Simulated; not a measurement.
# How long does HSE06 take for YZn14O16?

The system is a supercell of composition YZn14O16. A run at the HSE06 level (31 atoms, 1×1×1 shifted k mesh) needed 2.7 min, on 8 threads of an Intel Xeon Platinum 8488C (Sapphire Rapids), building on an earlier run. Every run below took under five minutes.

Cell: 31 atoms, edges of 6.560, 6.560 and 10.588 Å, angles of 90°, 90° and 120°, 12.73 Å³ per atom. Single points with forces, computed with an electronic-structure code. Settings: a 1×1×1 shifted k mesh; spin-polarised; total moment held. Each one ran with 8 threads of an Intel Xeon Platinum 8488C (Sapphire Rapids).
- LDA (plane waves to 420 eV with PAW (an earlier set)): 9.4 s; gap 0.04 eV, largest force 0.457 eV/Å, net moment 1.00 μB
- PBE (plane waves to 550 eV with PAW (an earlier set)): 10 s; gap 0.05 eV, largest force 0.025 eV/Å, net moment 1.00 μB
- r²SCAN (plane waves to 500 eV with PAW (an earlier set)): 13 s; gap 0.08 eV, largest force 0.265 eV/Å, net moment 1.00 μB
- HSE06 (plane waves to 420 eV with PAW (an earlier set); started from an earlier run; also populations, field gradients and analysis of states): 2.7 min; gap 0.55 eV, largest force 0.714 eV/Å, net moment 1.00 μB

No ratio to PBE is drawn for r²SCAN or HSE06, since the runs differ in settings. The gap is 0.51 eV wider with HSE06 than with LDA. At one k point in this cell, the results of HSE06 may be off.

The HSE06 run was launched with `dft run input.yaml --threads 8 --pin off --max-ram 19783MiB --backend cpu --events-out ev --progress --plain --runs-dir out`.

Each time is the wall time of a single run on a host shared with other jobs, which makes it rough. The program was a development build of December 2026, and later builds may differ in speed. With spin, its times can include a search for a lower state. Gaps lie between the cell's highest filled and lowest empty level on the k mesh. The 1×1×1 mesh is coarse, and a denser one would cost more. The results hold for the settings shown, and need not be converged.
